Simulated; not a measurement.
# CaGaPO at 3 levels of theory: results, times and hardware

CaGaPO has 4 atoms, and is taken here as neutral and with spin multiplicity 1. A run at the CCSD(T)/def2-TZVPP level (157 basis functions) needed 1.9 min, on 2 threads of an Arm Neoverse N1.

Neighbour distances include: Ca–Ga 3.39 Å, Ga–P 2.51 Å, Ga–O 1.89 Å, Ca–P 2.53 Å. Single points, computed with an electronic-structure code. Each one ran with 2 threads of an Arm Neoverse N1.

| Method | Basis | Energy (hartree) | Wall time | Notes |
| --- | --- | --- | --- | --- |
| r²SCAN-D4 | def2-SVP (88 functions) | −3018.41273 | 5.1 s | no search from other starts |
| HF | STO-3G (45 functions) | −2981.50247 | 3.3 s |  |

No cost ratio is given, since the runs differ in settings.

Another geometry was used too. Neighbour distances include: Ca–Ga 3.51 Å, Ga–P 2.45 Å, Ga–O 2.06 Å, Ca–P 2.58 Å. Single point, run with an electronic-structure code. Settings: def2-TZVPP (157 functions). CCSD(T) (20 frozen orbitals) took 1.9 min on 2 threads of an Arm Neoverse N1. Result: energy −3016.51552 hartree, correlation energy −0.86170 hartree.

The CCSD(T)/def2-TZVPP run was launched with `dft run input.yaml --threads 2 --pin off --max-ram 4350MiB --events-out events.jsonl --progress --plain --runs-dir runs`.

Each time is the wall time of a single run on a host shared with other jobs, which makes it rough. The times of the program are those of a development build of December 2026. Unless noted, its times include a search for a lower state from other starts. The results hold for the settings shown, and need not be converged.
